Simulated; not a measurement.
What ωB97X-V and B3LYP cost for C6H8N2

C6H8N2 (SMILES NNc1ccccc1) has 16 atoms, and is taken here as neutral and with spin multiplicity 3, which need not be its ground state. A run at the B3LYP-D4/def2-TZVP level (296 basis functions) finished in 49 s, on 4 threads of an Intel Xeon at 2.7 GHz. Every run below took under five minutes.

Neighbour distances include: N–N 1.39 Å, C–N 1.38 Å, C–C 1.38 to 1.40 Å, N–H 1.01 to 1.02 Å. Single point, run with an electronic-structure code. Settings: aug-cc-pVTZ (552 functions); restricted open-shell. ωB97X-V took 65 s on one NVIDIA H100 GPU and 2 threads of an AMD EPYC 7R13 (Zen 3). Result: energy −342.78995 hartree.

Another geometry was used too. Neighbour distances include: N–N 1.40 Å, C–N 1.39 Å, C–C 1.38 to 1.40 Å, N–H 1.01 to 1.02 Å. Single point with forces, computed with an electronic-structure code. Settings: def2-TZVP (296 functions); unrestricted. B3LYP-D4 took 49 s on 4 threads of an Intel Xeon at 2.7 GHz. Result: energy −342.94007 hartree, dipole 1.61 D.

The B3LYP-D4/def2-TZVP run was launched with:
    dft run input.yaml --threads 4 --pin off --max-ram 11264MiB --backend cpu --events-out ev --progress --plain --runs-dir out

Times are wall-clock times, each measured once on a shared host, where other jobs can slow it. Other jobs may have used the GPU too. The times of the program are those of a development build of December 2026. Unless noted, its times include a search for a lower state from other starts. The results hold for the settings shown, and need not be converged.
